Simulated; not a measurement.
# What PBE and CCSD(T) cost for BSiNH5

BSiNH5 has 8 atoms, and is taken here with a charge of +1 and with spin multiplicity 1. A run at the CCSD(T)/def2-TZVPP level (174 basis functions) needed 21 s, on 2 threads of an Arm Neoverse V2. Every run below took under a minute.

Neighbour distances include: Si–N 2.01 Å, B–Si 2.36 Å, B–N 1.48 Å, Si–H 1.51 Å. Single points, run with an electronic-structure code. Settings: def2-TZVPP (174 functions). Hardware for each run: 2 threads of an Arm Neoverse V2.

| Method | Energy (hartree) | Correlation energy (hartree) | HOMO–LUMO gap (eV) | Wall time | Notes |
| --- | --- | --- | --- | --- | --- |
| PBE-D4 | −371.56766 | – | – | 1.7 s |  |
| r²SCAN-D4 | −371.74659 | – | – | 3.2 s |  |
| B3LYP-D4 | −371.86827 | – | – | 2.4 s |  |
| PBE0-D4 | −371.60538 | – | 4.59 | 2.2 s |  |
| ωB97M-V | −371.76894 | – | – | 7.0 s |  |
| CCSD(T) | −371.20484 | −0.47027 | – | 21 s | 7 frozen orbitals |

On like hardware and at like settings, r²SCAN-D4 took about 1.9 times as long as PBE-D4, ωB97M-V about 4.1 times and CCSD(T) about 12 times.

The CCSD(T) run was launched with `dft run in.yaml --threads 2 --pin off --events-out ev --progress --plain --max-ram 4352MiB`.

Each time is the wall time of a single run on a host shared with other jobs, which makes it rough. The program was a development build of December 2026, and later builds may differ in speed. Unless noted, its times include a search for a lower state from other starts. The results hold for the settings shown, and need not be converged.
